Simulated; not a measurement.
How long does CCSD(T) take for BSiH3OBrCl?

BSiH3OBrCl (SMILES Cl[SiH2]OBBr) has 8 atoms, and is taken here as neutral and with spin multiplicity 1. A run at the CCSD(T)/def2-SVP level (111 basis functions) took 24 s, on 2 threads of an AMD EPYC (Zen 3). Every run below took under a minute.

Neighbour distances include: B–Br 1.94 Å, Si–Cl 2.05 Å, Si–O 1.69 Å, B–O 1.34 Å. Single points, computed with an electronic-structure code. Each run used 2 threads of an AMD EPYC (Zen 3).

Method   Basis                       Energy (hartree)  Correlation energy (hartree)  Wall time  Notes
MP2      def2-TZVPP (236 functions)  −3423.31138       −0.91212                      15 s       21 frozen orbitals
CCSD(T)  def2-SVP (111 functions)    −3422.47227       −0.77597                      24 s       21 frozen orbitals

No ratio is drawn from the two times, since the runs differ in settings.

Another geometry was used too. Neighbour distances include: B–Br 1.89 Å, Si–Cl 1.99 Å, Si–O 1.63 Å, B–O 1.31 Å. Single point, run with an electronic-structure code. Settings: def2-SVP (111 functions); no search from other starts. r²SCAN-D4 took 2.2 s on 2 threads of an Arm Neoverse V1. Result: energy −3425.14855 hartree.

The CCSD(T)/def2-SVP run was launched with:
    dft run input.yaml --threads 2 --pin off --max-ram 4350MiB --events-out events.jsonl --progress --plain --runs-dir runs

Each time is the wall time of a single run on a shared host, where other jobs can slow it. The program was a development build of December 2026, and later builds may differ in speed. Unless noted, its times include a search for a lower state from other starts. The results hold for the settings shown, and need not be converged.
